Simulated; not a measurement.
# Ti2GaS3: results and run times by method

The system is a crystal of composition Ti2GaS3. A run at the r²SCAN level (6 atoms, 12×12×4 k mesh) took 34 s, on 1 thread of an Intel Xeon at 2.7 GHz. Every run below took under five minutes.

Cell: 6 atoms, space group P-6m2, edges of 3.350, 3.350 and 10.625 Å, angles of 90°, 90° and 120°, 17.21 Å³ per atom. Single points with forces and stress, computed with an electronic-structure code. Settings: a 12×12×4 k mesh; no spin polarisation. Each run used 1 thread of an Intel Xeon at 2.7 GHz.
- PBE (plane waves to 420 eV with PAW; also bands on a path, DOS, Bader charges, populations and fields on a grid): 1.8 min; no gap, pressure 0.0 GPa, largest force 0.002 eV/Å
- r²SCAN (plane waves to 500 eV with PAW): 34 s; no gap, pressure −0.7 GPa, largest force 0.140 eV/Å

No cost ratio is given, since the runs differ in settings.

The r²SCAN run was launched with `dft run input.yaml --threads 1 --pin off --max-ram 2560MiB --backend cpu --events-out ev --progress --plain --runs-dir out`.

Each time is the wall time of a single run on a host shared with other jobs, which makes it rough. The program was a development build of December 2026, and later builds may differ in speed. The results hold for the settings shown, and need not be converged.
